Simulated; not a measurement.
# The cost of calculations on CH9B8

CH9B8 has 18 atoms, and is taken here with a charge of −1 and with spin multiplicity 1. A run at the RPA@PBE/def2-SVPD level (252 basis functions) needed 12 s, on 4 threads of an Arm Neoverse V2, building on an earlier run.

Neighbour distances: B–C 1.61 Å, B–B 1.71 to 1.98 Å, C–H 1.09 Å, B–H 1.20 to 1.21 Å. Single points, computed with an electronic-structure code. Settings: no search from other starts. Each one ran with 4 threads of an Arm Neoverse V2.

| Method | Basis | Energy (hartree) | Correlation energy (hartree) | HOMO–LUMO gap (eV) | Wall time | Notes |
| --- | --- | --- | --- | --- | --- | --- |
| BLYP-D4 | def2-TZVPD (414 functions) | −242.42366 | – | 3.68 | 10 s | started from an earlier run |
| PBE-D4 | def2-TZVPD (414 functions) | −242.20181 | – | 3.66 | 11 s | started from an earlier run; also forces |
| r²SCAN-D4 | def2-TZVPD (414 functions) | −242.42010 | – | 3.99 | 16 s | started from an earlier run |
| HF | STO-3G (54 functions) | −237.63982 | – | 13.15 | 0.30 s |  |
| PBE0-D4 | def2-TZVPD (414 functions) | −242.26697 | – | 5.46 | 17 s | started from an earlier run |
| r²SCANh-D4 | def2-TZVPD (414 functions) | −242.41843 | – | 4.66 | 20 s | started from an earlier run |
| PBE-QIDH | def2-TZVPD (414 functions) | −242.20330 | – | – | 29 s | 9 frozen orbitals; started from an earlier run |
| MP2 | def2-SVPD (252 functions) | −241.43098 | −0.96096 | – | 7.0 s | 9 frozen orbitals; started from an earlier run |
| RPA@PBE | def2-SVPD (252 functions) | −241.98224 | −1.56537 | – | 12 s | 9 frozen orbitals; started from an earlier run |

No ratio to PBE-D4/def2-TZVPD is drawn for the higher levels, since the runs differ in settings.

The RPA@PBE/def2-SVPD run was launched with `dft run in.yaml --threads 4 --pin off --events-out ev --progress --plain --max-ram 4787MiB`.

Each time is the wall time of a single run on a host shared with other jobs, which makes it rough. The times of the program are those of a development build of December 2026. The results hold for the settings shown, and need not be converged.
